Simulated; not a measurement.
# Timings for ZrI3F: r²SCAN, PBE0 and more

ZrI3F (SMILES [F][Zr]([I])([I])[I]) has 5 atoms, and is taken here as neutral and with spin multiplicity 3, which need not be its ground state. A run at the PBE0/def2-TZVPD level (257 basis functions) needed 4.9 min, on 2 threads of an Intel Xeon 6975P-C (Granite Rapids). Every run below took under ten minutes.

Neighbour distances: Zr–I 2.84 to 2.86 Å, Zr–F 1.86 Å. Single points, computed with an electronic-structure code. Settings: unrestricted. Hardware for each run: 2 threads of an Intel Xeon 6975P-C (Granite Rapids).

| Method | Basis | Energy (hartree) | Wall time | Notes |
| --- | --- | --- | --- | --- |
| r²SCAN-D4 | def2-SVP (123 functions) | −1040.43070 | 5.7 s | no search from other starts; core potential |
| HF | STO-3G (113 functions) | −24153.62107 | 56 s |  |

No ratio is drawn from the two times, since the runs differ in settings.

Another geometry was used too. Neighbour distances: Zr–I 2.69 Å, Zr–F 1.88 Å. Single point, computed with an electronic-structure code. Settings: def2-TZVPD (257 functions); unrestricted; core potential. PBE0 took 4.9 min on 2 threads of an Intel Xeon 6975P-C (Granite Rapids). Result: energy −1040.17521 hartree.

The PBE0/def2-TZVPD run was launched with `dft run input.yaml --threads 2 --pin off --max-ram 5220MiB --events-out events.jsonl --progress --plain --runs-dir runs`.

Each time is the wall time of a single run on a shared host, where other jobs can slow it. The program was a development build of December 2026, and later builds may differ in speed. Unless noted, its times include a search for a lower state from other starts. Results belong to these settings; their convergence is not shown here.
